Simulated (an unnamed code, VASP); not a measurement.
# What HSE06 cost for Ga8Al2P10

The system is an interface cell of composition Ga8Al2P10. A run at the HSE06 level (20 atoms, 4×4×1 k mesh) took 2.2 min in the unnamed code, on 7 threads of an Arm Neoverse V2.

Cell: 20 atoms, edges of 3.868, 3.868 and 27.095 Å, angles of 90°. Single points with forces, populations and analysis of states, computed with the unnamed code. Settings: a 4×4×1 k mesh; no spin polarisation. Hardware for each run: 7 threads of an Arm Neoverse V2.
- r²SCAN (plane waves to 500 eV with PAW): 16 s; gap 1.67 eV, largest force 0.042 eV/Å
- HSE06 (plane waves to 420 eV with PAW): 2.2 min; gap 2.06 eV, largest force 0.086 eV/Å

No ratio is drawn from the two times, since the runs differ in settings.

The cell is the same as above. Single points with forces and stress, run with VASP 6.6.1. Settings: no spin polarisation. Hardware for each run: 1 MPI rank on an Intel Xeon.
- PBEsol (plane waves to 400 eV with PAW (Al, Ga_d, P); 6×6×1 mesh): gap 1.27 eV, largest force 0.015 eV/Å
- r²SCAN (plane waves to 440 eV with PAW (Al, Ga_d, P); 4×4×1 mesh): gap 1.68 eV, largest force 0.070 eV/Å

r²SCAN includes a first step with PBE.

Each step of the r²SCAN (VASP) run was launched with `mpirun -np 1 vasp_std > vasp.out`.

Each time is the wall time of a single run on a host shared with other jobs, which makes it rough. The unnamed code was a development build of December 2026, and later builds may differ in speed. Gaps lie between the cell's highest filled and lowest empty level on the k mesh. The results hold for the settings shown, and need not be converged.
